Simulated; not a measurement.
# C4H9BF2O at 2 levels of theory: results, times and hardware

C4H9BF2O (SMILES COCCCB(F)F) has 17 atoms, and is taken here as neutral and with spin multiplicity 1. A run at the r²SCAN-D4/def2-SVP level (157 basis functions) needed 2.0 s, on 4 threads of an Arm Neoverse V1.

Neighbour distances include: C–O 1.40 to 1.41 Å, B–F 1.32 Å, C–C 1.53 Å, B–C 1.57 Å. Single points, run with an electronic-structure code. Each one ran with 4 threads of an Arm Neoverse V1.

| Method | Basis | Energy (hartree) | Wall time | Notes |
| --- | --- | --- | --- | --- |
| r²SCAN-D4 | def2-SVP (157 functions) | −457.13850 | 2.0 s | no search from other starts |
| HF | STO-3G (49 functions) | −449.29781 | 0.22 s |  |

No ratio is drawn from the two times, since the runs differ in settings.

The r²SCAN-D4/def2-SVP run was launched with `dft run input.yaml --threads 4 --pin off --max-ram 7830MiB --events-out events.jsonl --progress --plain --runs-dir runs`.

Times are wall-clock times, each measured once on a shared host, where other jobs can slow it. The program was a development build of December 2026, and later builds may differ in speed. Unless noted, its times include a search for a lower state from other starts. The results hold for the settings shown, and need not be converged.
